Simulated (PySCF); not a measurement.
# Timings for C15H15OP: KT3 and PBE0

C15H15OP (SMILES C=C(C)P(=O)(c1ccccc1)c1ccccc1) has 32 atoms, and is taken here as neutral and with spin multiplicity 1. An NMR calculation at the PBE0/pcSseg-2 level (829 basis functions) finished in 2.3 min in PySCF, on 2 threads of an Arm Neoverse V2. Every run below took under five minutes.

Neighbour distances: P–O 1.50 Å, C–P 1.82 Å, C–C 1.34 to 1.50 Å, C–H 1.09 to 1.10 Å. NMR calculations, run with PySCF 2.14.0 (with in-house routines). Settings: pcSseg-2 (829 functions); density fitting. Each one ran with 2 threads of an Arm Neoverse V2.
- KT3: 79 s; mean C shielding 58.2 ppm, mean H shielding 25.10 ppm, HOMO–LUMO gap 4.19 eV
- PBE0: 2.3 min; mean C shielding 49.8 ppm, mean H shielding 24.75 ppm, HOMO–LUMO gap 6.24 eV

No cost ratio is given, since the runs differ in settings.

Each time is the wall time of a single run on a host shared with other jobs, which makes it rough. The results hold for the settings shown, and need not be converged.
